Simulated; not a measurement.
The cost of calculations on CH2AlF3

CH2AlF3 has 7 atoms, and is taken here as neutral and with spin multiplicity 1. A run at the CCSD(T)/def2-TZVPP level (194 basis functions) needed 44 s, on 4 threads of an Intel Xeon Platinum 8259CL (Cascade Lake), building on an earlier run.

Neighbour distances: Al–C 2.03 Å, C–F 1.36 to 1.38 Å, Al–H 1.59 Å. Single points, run with an electronic-structure code. Settings: no search from other starts; started from an earlier run. Each run used 4 threads of an Intel Xeon Platinum 8259CL (Cascade Lake).

Method     Basis                       Energy (hartree)  Correlation energy (hartree)  HOMO–LUMO gap (eV)  Wall time  Notes
BLYP-D4    def2-TZVP (173 functions)   −581.38353        –                             4.35                1.3 s
PBE-D4     def2-TZVP (173 functions)   −580.94060        –                             4.33                1.4 s
B97M-V     def2-TZVP (173 functions)   −581.23899        –                             4.82                4.3 s
r²SCAN-D4  def2-TZVP (173 functions)   −581.23199        –                             4.98                2.4 s
HF         def2-TZVP (173 functions)   −579.40086        –                             12.97               1.2 s
BHLYP-D4   def2-TZVP (173 functions)   −581.27504        –                             8.83                1.8 s
LC-ωPBE    def2-TZVP (173 functions)   −581.13344        –                             11.45               2.0 s
PBE0-D4    def2-TZVP (173 functions)   −580.95951        –                             6.61                2.4 s
PBE-QIDH   def2-TZVP (173 functions)   −580.82148        –                             –                   3.2 s      9 frozen orbitals
MP2        def2-TZVP (173 functions)   −580.37721        −0.97635                      –                   2.1 s      9 frozen orbitals
RPA@PBE    def2-TZVP (173 functions)   −580.84344        −1.51393                      –                   3.3 s      9 frozen orbitals
CCSD(T)    def2-TZVPP (194 functions)  −580.43462        −1.03339                      –                   44 s       9 frozen orbitals

No ratio to PBE-D4/def2-TZVP is drawn for the higher levels, because of different settings or a start from an earlier run.

The CCSD(T)/def2-TZVPP run was launched with:
    dft run in.yaml --threads 4 --pin off --events-out ev --progress --plain --max-ram 3916MiB

Each time is the wall time of a single run on a host shared with other jobs, which makes it rough. The times of the program are those of a development build of December 2026. The results hold for the settings shown, and need not be converged.
